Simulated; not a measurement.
# The cost of calculations on LiCuIn2Te4

The system is a crystal of composition LiCuIn2Te4. A run at the HSE06 level (8 atoms, 4×4×4 k mesh) finished in 7.9 min, on 4 threads of an Arm Neoverse V1.

Cell: 8 atoms, space group I-4, edges of 7.758 Å, angles of 131.9°, 131.9° and 70.3°, 31.66 Å³ per atom. Single points with forces, stress and bands on a path, computed with an electronic-structure code. Settings: no spin polarisation. Hardware for each run: 4 threads of an Arm Neoverse V1.

| Method | Basis | k mesh | Gap (eV) | Pressure (GPa) | Largest force (eV/Å) | Wall time | Notes |
| --- | --- | --- | --- | --- | --- | --- | --- |
| PBE | PAW, 420 eV | 6×6×6 | 0.67 | 1.1 | 0.150 | 41 s | also fields on a grid |
| r²SCAN | PAW, 500 eV | 6×6×6 | 1.02 | 0.0 | 0.002 | 44 s |  |
| HSE06 | PAW, 420 eV | 4×4×4 | 1.52 | 0.0 | 0.198 | 7.9 min |  |
| PBE0 | PAW, 420 eV | 4×4×4 | 2.12 | −0.1 | 0.216 | 7.7 min |  |

No ratio to PBE is drawn for r²SCAN, HSE06 or PBE0, since the runs differ in settings.

Starting cell: 8 atoms, space group I-4, edges of 7.831 Å, angles of 132°, 132° and 70.3°, 32.53 Å³ per atom. Relaxation of cell and atoms, run with an electronic-structure code. Settings: plane waves to 500 eV with PAW; a 6×6×6 k mesh; no spin polarisation. r²SCAN took 2.6 min on 4 threads of an Arm Neoverse V1. Result: relaxed volume 31.66 Å³/atom, gap 1.02 eV.

The HSE06 run was launched with `dft run input.yaml --threads 4 --pin off --max-ram 5529MiB --backend cpu --events-out ev --progress --plain --runs-dir out`.

Each time is the wall time of a single run on a shared host, where other jobs can slow it. The times of the program are those of a development build of December 2026. Gaps are read on the k mesh, which can miss the band edges. Results belong to these settings; their convergence is not shown here.
